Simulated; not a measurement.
# The cost of calculations on CH2W

CH2W has 4 atoms, and is taken here with a charge of +1 and with spin multiplicity 8, which need not be its ground state. A run at the CCSDT(Q)/def2-SVP level (56 basis functions) took 51 s, on 1 thread of an Intel Xeon at 2.6 GHz.

Neighbour distances: W–C 2.01 Å, C–H 1.09 Å. Single points, run with an electronic-structure code. Settings: def2-SVP (56 functions); core potential. Hardware for each run: 1 thread of an Intel Xeon at 2.6 GHz.

| Method | Energy (hartree) | Correlation energy (hartree) | Wall time | Notes |
| --- | --- | --- | --- | --- |
| LDA | −105.20542 | – | 0.91 s | unrestricted |
| PBE | −105.72166 | – | 1.7 s | unrestricted |
| r²SCAN | −105.77599 | – | 4.1 s | unrestricted; also forces |
| HF | −104.95307 | – | 0.72 s | unrestricted |
| B3LYP | −105.76366 | – | 2.4 s | unrestricted |
| PBE0 | −105.69893 | – | 3.4 s | unrestricted; also forces |
| ωB97M-V | −105.63173 | – | 13 s | unrestricted; also forces |
| B2PLYP | −105.49464 | – | 2.2 s | 5 frozen orbitals; unrestricted |
| RPA@PBE | −105.24021 | −0.30575 | 3.2 s | 5 frozen orbitals; unrestricted |
| SC-NEVPT2(11,11) | −105.08717 | – | 4.9 s | frozen core; restricted open-shell |
| CCSD(T) | −105.12551 | −0.17244 | 9.0 s | 5 frozen orbitals; unrestricted; also forces |
| CCSDT(Q) | −105.12616 | −0.17309 | 51 s | 5 frozen orbitals; unrestricted |

No ratio to PBE is drawn for the higher levels, because of different settings or searches for a lower state. CCSDT(Q) lies 0.65 millihartree below CCSD(T).

The CCSDT(Q) run was launched with `dft run in.yaml --threads 1 --pin off --events-out ev --progress --plain --max-ram 2393MiB`.

Times are wall-clock times, each measured once on a host shared with other jobs, which makes it rough. The program was a development build of December 2026, and later builds may differ in speed. Unless noted, its times include a search for a lower state from other starts. The results hold for the settings shown, and need not be converged.
